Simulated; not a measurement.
# How long does CCSD(T) take for TaN?

TaN has 2 atoms, and is taken here with a charge of +1 and with spin multiplicity 8, which need not be its ground state. A run at the CCSD(T)/def2-QZVPP level (138 basis functions) took 20 s, on one NVIDIA H100 GPU and 2 threads of an AMD EPYC 7R13 (Zen 3). Every run below took under a minute.

Neighbour distances: Ta–N 2.12 Å. Single points, computed with an electronic-structure code. Settings: unrestricted; core potential.

| Method | Basis | Energy (hartree) | Correlation energy (hartree) | Wall time | Hardware | Notes |
| --- | --- | --- | --- | --- | --- | --- |
| PBE | def2-SVP (46 functions) | −111.03383 | – | 6.0 s | 1 thread, Arm Neoverse V2 |  |
| r²SCAN | def2-SVP (46 functions) | −111.09494 | – | 15 s | 1 thread, Arm Neoverse V2 | also forces |
| HF | def2-SVP (46 functions) | −110.36990 | – | 0.81 s | 1 thread, Arm Neoverse V2 |  |
| B3LYP | def2-SVP (46 functions) | −111.09354 | – | 2.5 s | 1 thread, Arm Neoverse V2 |  |
| BHLYP | def2-SVP (46 functions) | −110.96081 | – | 2.9 s | 1 thread, Arm Neoverse V2 |  |
| r²SCAN0 | def2-SVP (46 functions) | −111.05297 | – | 4.5 s | 1 thread, Arm Neoverse V2 |  |
| B2PLYP | def2-SVP (46 functions) | −110.84730 | – | 5.5 s | 1 thread, Arm Neoverse V2 | 5 frozen orbitals |
| RPA@PBE | def2-SVP (46 functions) | −110.58743 | −0.23230 | 12 s | 1 thread, Arm Neoverse V2 | 5 frozen orbitals |
| CCSD(T) | def2-SVP (46 functions) | −110.48704 | −0.11714 | 8.0 s | 1 thread, Arm Neoverse V2 | 5 frozen orbitals; also forces |
| CCSD(T) | def2-QZVPP (138 functions) | −110.61639 | −0.16630 | 20 s | 1 × NVIDIA H100 + 2 threads, AMD EPYC 7R13 (Zen 3) | 5 frozen orbitals |
| CCSDT | def2-SVP (46 functions) | −110.48736 | −0.11746 | 14 s | 1 thread, Arm Neoverse V2 | 5 frozen orbitals |
| CCSDT(Q) | def2-SVP (46 functions) | −110.48740 | −0.11750 | 19 s | 1 thread, Arm Neoverse V2 | 5 frozen orbitals |

No ratio to PBE/def2-SVP is drawn for the higher levels, because of different hardware or settings or searches for a lower state. CCSDT(Q)/def2-SVP lies 0.36 millihartree below CCSD(T)/def2-SVP.

The CCSD(T)/def2-QZVPP run was launched with `dft run in.yaml --threads 2 --pin off --events-out ev --progress --plain --max-ram 15360MiB --backend cuda --devices 0, --max-vram 18GiB`.

Times are wall-clock times, each measured once on a host shared with other jobs, which makes it rough. Other jobs may have used the GPU too. The program was a development build of December 2026, and later builds may differ in speed. Unless noted, its times include a search for a lower state from other starts. Results belong to these settings; their convergence is not shown here.
